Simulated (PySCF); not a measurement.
# Timings for C4H7NSi: PBE, B3LYP and more

C4H7NSi (SMILES C#C[SiH](C)N=C) has 13 atoms, and is taken here as neutral and with spin multiplicity 1. An NMR calculation at the B3LYP/pcSseg-1 level (144 basis functions) needed 11 s in PySCF, on 1 thread of an Arm Neoverse V2. Every run below took under a minute.

Neighbour distances include: Si–N 1.76 Å, Si–C 1.84 to 1.86 Å, C–N 1.26 Å, C–C 1.22 Å. NMR calculations, run with PySCF 2.14.0 (with in-house routines). Settings: pcSseg-1 (144 functions); density fitting. Each run used 1 thread of an Arm Neoverse V2.

| Method | Mean C shielding (ppm) | Mean H shielding (ppm) | HOMO–LUMO gap (eV) | Wall time |
| --- | --- | --- | --- | --- |
| BP86 | 89.8 | 27.56 | 3.68 | 16 s |
| PBE | 90.0 | 27.49 | 3.65 | 16 s |
| B3LYP | 88.9 | 27.79 | 5.72 | 11 s |

On like hardware and at like settings, B3LYP took about 0.71 times as long as PBE. A ratio under one can come from fewer iterations or a quieter host.

Times are wall-clock times, each measured once on a shared host, where other jobs can slow it. Results belong to these settings; their convergence is not shown here.
